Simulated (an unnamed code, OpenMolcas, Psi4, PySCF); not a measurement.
The cost of calculations on CH6Si

CH6Si has 8 atoms, and is taken here with a charge of +1 and with spin multiplicity 2. A run at the CCSD(T)/def2-TZVP level (104 basis functions) finished in 67 s in the unnamed code, on 1 thread of an Arm Neoverse V2.

Neighbour distances: Si–C 1.87 Å, Si–H 1.49 Å, C–H 1.09 Å. Single points, run with the unnamed code. Settings: unrestricted. Hardware for each run: 1 thread of an Arm Neoverse V2.

Method    Basis                      Energy (hartree)  Correlation energy (hartree)  Wall time  Notes
PBE       def2-TZVP (104 functions)  −330.59342        –                             26 s
SVWN5     def2-TZVP (104 functions)  −329.22838        –                             17 s
r²SCAN    def2-TZVP (104 functions)  −330.75165        –                             73 s
HF        def2-TZVP (104 functions)  −329.92497        –                             7.2 s
B3LYP     def2-TZVP (104 functions)  −330.83479        –                             51 s
HSE06     def2-TZVP (104 functions)  −330.61594        –                             76 s
ωB97M-V   def2-TZVP (104 functions)  −330.73439        –                             3.0 min
B2PLYP    def2-TZVP (104 functions)  −330.63002        –                             24 s       6 frozen orbitals
MP2       def2-TZVP (104 functions)  −330.18703        −0.26206                      9.6 s      6 frozen orbitals
RPA@PBE   def2-TZVP (104 functions)  −330.44098        −0.57646                      39 s       6 frozen orbitals
CCSD(T)   def2-TZVP (104 functions)  −330.24265        −0.31769                      67 s       6 frozen orbitals
CCSDT     STO-3G (20 functions)      −326.28159        −0.12996                      0.86 s     6 frozen orbitals
CCSDT(Q)  STO-3G (20 functions)      −326.28166        −0.13003                      1.1 s      6 frozen orbitals
CCSDTQ    STO-3G (20 functions)      −326.28169        −0.13006                      36 s       6 frozen orbitals
full CI   STO-3G (20 functions)      −326.28168        –                             2.3 min    6 frozen orbitals

No ratio to PBE/def2-TZVP is drawn for the higher levels, because of different settings or searches for a lower state. MP2/def2-TZVP gives 82 % of the correlation energy of CCSD(T)/def2-TZVP.

The geometry is the same as above. Single points, computed with Psi4 1.11. Settings: def2-TZVP (104 functions); unrestricted.

Method   Energy (hartree)  Correlation energy (hartree)  Hardware                                        Notes
PBE      −330.59342        –                             1 thread, Intel Xeon 6975P-C (Granite Rapids)   also forces
r²SCAN   −330.75164        –                             1 thread, Intel Xeon 6975P-C (Granite Rapids)
HF       −329.89598        –                             1 thread, Intel Xeon Platinum 8375C (Ice Lake)  also forces
ωB97M-V  −330.72198        –                             1 thread, AMD EPYC 7R43 (Zen 3)
B2PLYP   −330.61845        –                             1 thread, AMD EPYC 7R43 (Zen 3)                 6 frozen orbitals; density fitting for correlation
MP2      −330.17311        −0.27713                      1 thread, Intel Xeon Platinum 8375C (Ice Lake)  6 frozen orbitals
MP3      −330.20683        −0.31085                      1 thread, AMD EPYC 7R43 (Zen 3)                 6 frozen orbitals
CCSD     −330.21615        −0.32017                      1 thread, Intel Xeon Platinum 8375C (Ice Lake)  6 frozen orbitals

MP2 gives 87 % of the correlation energy of CCSD.

The geometry is the same as above. Single points, run with PySCF 2.14.0. Settings: def2-TZVP (104 functions); unrestricted. Each run used 1 thread of an Arm Neoverse V2.

Method   Energy (hartree)  Correlation energy (hartree)  Notes
PBE      −330.59342        –
r²SCAN   −330.75165        –
B3LYP    −330.83479        –
B2PLYP   −330.63002        –                             6 frozen orbitals
CCSD(T)  −330.24265        −0.31769                      6 frozen orbitals

The geometry is the same as above. Single points, run with OpenMolcas 26.06. Settings: def2-TZVP (104 functions); unrestricted. Hardware for each run: 1 thread of an Arm Neoverse V1.

Method  Energy (hartree)
PBE     −330.58786
r²SCAN  −330.74978
HF      −329.92497
B3LYP   −330.83429

The CCSD(T)/def2-TZVP (unnamed code) run was launched with:
    dft run molecule.yaml --threads 1 --pin off --max-ram 3480MiB --events-out events.jsonl --progress --plain --runs-dir runs

Each time is the wall time of a single run on a shared host, where other jobs can slow it. The unnamed code was a development build of December 2026, and later builds may differ in speed. Unless noted, its times include a search for a lower state from other starts. The results hold for the settings shown, and need not be converged.
